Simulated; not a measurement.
# SnTe2 at 9 levels of theory: results, times and hardware

SnTe2 has 3 atoms, and is taken here with a charge of +1 and with spin multiplicity 4, which need not be its ground state. A run at the CCSD(T)/def2-SVP level (78 basis functions) took 9.0 s, on 4 threads of an Arm Neoverse V1, building on an earlier run. Every run below took under a minute.

Neighbour distances: Te–Te 2.58 Å, Sn–Te 3.22 Å. Single points, run with an electronic-structure code. Settings: unrestricted; no search from other starts; core potential; started from an earlier run. Hardware for each run: 4 threads of an Arm Neoverse V1.

| Method | Basis | Energy (hartree) | Correlation energy (hartree) | Wall time | Notes |
| --- | --- | --- | --- | --- | --- |
| LDA | def2-TZVP (150 functions) | −749.00980 | – | 1.4 s |  |
| PBE-D4 | def2-TZVP (150 functions) | −750.11967 | – | 2.9 s |  |
| r²SCAN-D4 | def2-TZVP (150 functions) | −750.41029 | – | 6.5 s |  |
| PBE0-D4 | def2-TZVP (150 functions) | −750.15219 | – | 4.3 s |  |
| r²SCAN0-D4 | def2-TZVP (150 functions) | −750.32287 | – | 13 s |  |
| ωB97M-V | def2-TZVP (150 functions) | −750.00851 | – | 40 s |  |
| MP2 | def2-TZVP (150 functions) | −748.32316 | −1.15881 | 11 s | 12 frozen orbitals |
| RPA@PBE | def2-TZVP (150 functions) | −748.61720 | −1.49806 | 7.0 s | 12 frozen orbitals |
| CCSD(T) | def2-SVP (78 functions) | −747.45195 | −0.31851 | 9.0 s | 12 frozen orbitals |

No ratio to PBE-D4/def2-TZVP is drawn for the higher levels, because of different settings or a start from an earlier run.

The CCSD(T)/def2-SVP run was launched with `dft run in.yaml --threads 4 --pin off --events-out ev --progress --plain --max-ram 3916MiB`.

Times are wall-clock times, each measured once on a host shared with other jobs, which makes it rough. The times of the program are those of a development build of December 2026. The results hold for the settings shown, and need not be converged.
